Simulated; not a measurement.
# What HF and BHLYP cost for SnH4SO2Cl2

SnH4SO2Cl2 has 10 atoms, and is taken here as neutral and with spin multiplicity 1. A geometry optimisation at the BHLYP-D4/def2-SVP level (128 basis functions) needed 33 s, on 4 threads of an Arm Neoverse V2.

Neighbour distances at the start: Sn–Cl 2.31 to 2.39 Å, Sn–O 1.95 Å, S–H 1.34 to 1.37 Å, O–H 0.96 Å. No bond of normal length joins SnH2O2Cl2 and H2S, which come within 2.55 Å. Geometry optimisation, run with an electronic-structure code. Settings: def2-SVP (128 functions); core potential. BHLYP-D4 took 33 s on 4 threads of an Arm Neoverse V2. Result: energy −1685.18567 hartree, dipole 1.42 D.

Neighbour distances at the start: Sn–Cl 2.31 to 2.33 Å, Sn–O 1.93 to 1.95 Å, S–H 1.33 to 1.37 Å, O–H 0.95 Å. No bond of normal length joins SnH2O2Cl2 and H2S, which come within 2.22 Å. Geometry optimisation, run with an electronic-structure code. Settings: def2-SVP (128 functions); core potential. HF took 35 s on 2 threads of an Arm Neoverse V2. Result: energy −1681.51416 hartree, dipole 2.59 D.

The BHLYP-D4 run was launched with `dft run input.yaml --threads 4 --pin off --max-ram 5120MiB --backend cpu --events-out ev --progress --plain --runs-dir out`.

Times are wall-clock times, each measured once on a shared host, where other jobs can slow it. The program was a development build of December 2026, and later builds may differ in speed. Unless noted, its times include a search for a lower state from other starts. Results belong to these settings; their convergence is not shown here.
